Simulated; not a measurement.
# The cost of calculations on CH3B2ClF

CH3B2ClF has 8 atoms, and is taken here with a charge of +1 and with spin multiplicity 1. A run at the r²SCAN-D4/def2-SVP level (89 basis functions) finished in 4.8 s, on 1 thread of an AMD EPYC (Zen 3). Every run below took under ten seconds.

Neighbour distances include: B–Cl 1.69 to 1.76 Å, B–F 1.28 Å, B–C 1.37 Å, C–H 1.08 Å. Single points, run with an electronic-structure code. Hardware for each run: 1 thread of an AMD EPYC (Zen 3).
- r²SCAN-D4 (def2-SVP, 89 functions; no search from other starts): 4.8 s; energy −648.90139 hartree, HOMO–LUMO gap 3.22 eV
- HF (STO-3G, 32 functions): 0.99 s; energy −640.22975 hartree

No cost ratio is given, since the runs differ in settings.

The r²SCAN-D4/def2-SVP run was launched with `dft run input.yaml --threads 1 --pin off --max-ram 2610MiB --events-out events.jsonl --progress --plain --runs-dir runs`.

Each time is the wall time of a single run on a host shared with other jobs, which makes it rough. The times of the program are those of a development build of December 2026. Unless noted, its times include a search for a lower state from other starts. Results belong to these settings; their convergence is not shown here.
